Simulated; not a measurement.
# H4SO5: results and run times by method

The system is a periodic cell of composition H4SO5. A run at the r²SCAN level (40 atoms, 3×3×3 k mesh) finished in 2.3 min, on 1 thread of an Arm Neoverse V1.

Cell: 40 atoms, space group P2_12_12_1, edges of 6.912, 6.969 and 7.861 Å, angles of 90°, 9.47 Å³ per atom. Single points with forces, stress, populations and field gradients, run with an electronic-structure code. Settings: a 3×3×3 k mesh; no spin polarisation. Each run used 1 thread of an Arm Neoverse V1.

| Method | Basis | Gap (eV) | Pressure (GPa) | Largest force (eV/Å) | Wall time |
| --- | --- | --- | --- | --- | --- |
| PBE | PAW, 420 eV | 6.09 | 6.1 | 1.089 | 66 s |
| r²SCAN | PAW, 500 eV | 6.71 | 1.2 | 0.311 | 2.3 min |

No cost ratio is given, since the runs differ in settings.

The r²SCAN run was launched with `dft run input.yaml --threads 1 --pin off --max-ram 2560MiB --backend cpu --events-out ev --progress --plain --runs-dir out`.

Each time is the wall time of a single run on a shared host, where other jobs can slow it. The times of the program are those of a development build of December 2026. Gaps are read on the k mesh, which can miss the band edges. Results belong to these settings; their convergence is not shown here.
